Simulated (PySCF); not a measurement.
# How long does PBE0 take for C6H9NSi?

C6H9NSi (SMILES [SiH3]Cc1cccnc1) has 17 atoms, and is taken here as neutral and with spin multiplicity 1. An NMR calculation at the PBE0/pcSseg-1 level (188 basis functions) needed 31 s in PySCF, on 1 thread of an Arm Neoverse V1.

Neighbour distances include: Si–C 1.90 Å, C–N 1.33 Å, C–C 1.39 to 1.50 Å, Si–H 1.49 to 1.50 Å. NMR calculations, computed with PySCF 2.14.0 (with in-house routines). Settings: pcSseg-1 (188 functions); density fitting. Each run used 1 thread of an Arm Neoverse V1.

| Method | Mean C shielding (ppm) | Mean H shielding (ppm) | HOMO–LUMO gap (eV) | Wall time | Notes |
| --- | --- | --- | --- | --- | --- |
| CAM-B3LYP | 57.5 | 26.09 | 8.73 | 40 s |  |
| PBE0 | 62.5 | 25.96 | 6.42 | 31 s | also field gradients |

No ratio is drawn from the two times, since the runs differ in settings.

Each time is the wall time of a single run on a host shared with other jobs, which makes it rough. The results hold for the settings shown, and need not be converged.
